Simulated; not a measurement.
# BGeNH4ClF: results and run times by method

BGeNH4ClF (SMILES FB(Cl)[NH][GeH3]) has 9 atoms, and is taken here as neutral and with spin multiplicity 1. A geometry optimisation at the PBE0-D4/def2-SVP level (112 basis functions) finished in 71 s, on 1 thread of an AMD EPYC 7R43 (Zen 3). Every run below took under five minutes.

Neighbour distances at the start include: Ge–N 1.88 Å, B–Cl 1.79 Å, B–F 1.34 Å, B–N 1.40 Å. Geometry optimisations, computed with an electronic-structure code. Settings: def2-SVP (112 functions).

| Method | Energy (hartree) | Dipole (D) | Wall time | Hardware |
| --- | --- | --- | --- | --- |
| PBE-D4 | −2717.96135 | 2.52 | 45 s | 1 thread, Arm Neoverse V2 |
| PBE0-D4 | −2718.06796 | 2.61 | 71 s | 1 thread, AMD EPYC 7R43 (Zen 3) |

No cost ratio is given, since the runs differ in hardware.

The PBE0-D4 run was launched with `dft run input.yaml --threads 1 --pin off --max-ram 2560MiB --backend cpu --events-out ev --progress --plain --runs-dir out`.

Times are wall-clock times, each measured once on a shared host, where other jobs can slow it. The times of the program are those of a development build of December 2026. Unless noted, its times include a search for a lower state from other starts. The results hold for the settings shown, and need not be converged.
